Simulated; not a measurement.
# C2H4SSi: results and run times by method

C2H4SSi (SMILES C#CS[SiH3]) has 8 atoms, and is taken here as neutral and with spin multiplicity 1. A run at the CCSD(T)/def2-TZVPP level (202 basis functions) took 71 s, on 2 threads of an Arm Neoverse V1. Every run below took under five minutes.

Neighbour distances include: Si–S 2.15 Å, C–S 1.68 Å, C–C 1.20 Å, Si–H 1.48 Å. Single points, run with an electronic-structure code. Hardware for each run: 2 threads of an Arm Neoverse V1.

| Method | Basis | Energy (hartree) | Correlation energy (hartree) | HOMO–LUMO gap (eV) | Dipole (D) | Wall time | Notes |
| --- | --- | --- | --- | --- | --- | --- | --- |
| BLYP-D4 | def2-TZVPP (202 functions) | −766.27217 | – | 4.61 | – | 2.8 s |  |
| revPBE-D4 | def2-TZVPP (202 functions) | −766.15902 | – | 4.66 | – | 2.7 s |  |
| B97M-V | def2-TZVPP (202 functions) | −766.11883 | – | 5.16 | – | 13 s |  |
| r²SCAN-D4 | def2-TZVPP (202 functions) | −766.19046 | – | 5.17 | 1.14 | 7.0 s | also forces |
| BHLYP-D4 | def2-TZVPP (202 functions) | −766.24985 | – | 8.57 | – | 4.0 s |  |
| HSE06-D4 | def2-TZVPP (202 functions) | −765.91757 | – | 5.87 | – | 4.3 s |  |
| PBE0-D4 | def2-TZVPP (202 functions) | −765.93646 | – | 6.64 | – | 4.0 s |  |
| B2PLYP | def2-TZVPP (202 functions) | −765.97678 | – | – | – | 7.5 s | 12 frozen orbitals |
| MP2 | def2-QZVPP (374 functions) | −765.19555 | −0.64628 | – | – | 22 s | 12 frozen orbitals |
| RPA@PBE | def2-TZVPP (202 functions) | −765.50132 | −1.02496 | – | – | 6.5 s | 12 frozen orbitals |
| CCSD(T) | def2-TZVPP (202 functions) | −765.19915 | −0.67318 | – | – | 71 s | 12 frozen orbitals |

At the same numerical settings on the same kind of machine, B2PLYP/def2-TZVPP took about 2.7 times as long as BLYP-D4/def2-TZVPP, RPA@PBE/def2-TZVPP about 2.4 times and CCSD(T)/def2-TZVPP about 26 times. No ratio to BLYP-D4/def2-TZVPP is drawn for r²SCAN-D4/def2-TZVPP or MP2/def2-QZVPP, since the runs differ in settings.

The CCSD(T)/def2-TZVPP run was launched with `dft run in.yaml --threads 2 --pin off --events-out ev --progress --plain --max-ram 4352MiB`.

Times are wall-clock times, each measured once on a host shared with other jobs, which makes it rough. The times of the program are those of a development build of December 2026. Unless noted, its times include a search for a lower state from other starts. The results hold for the settings shown, and need not be converged.
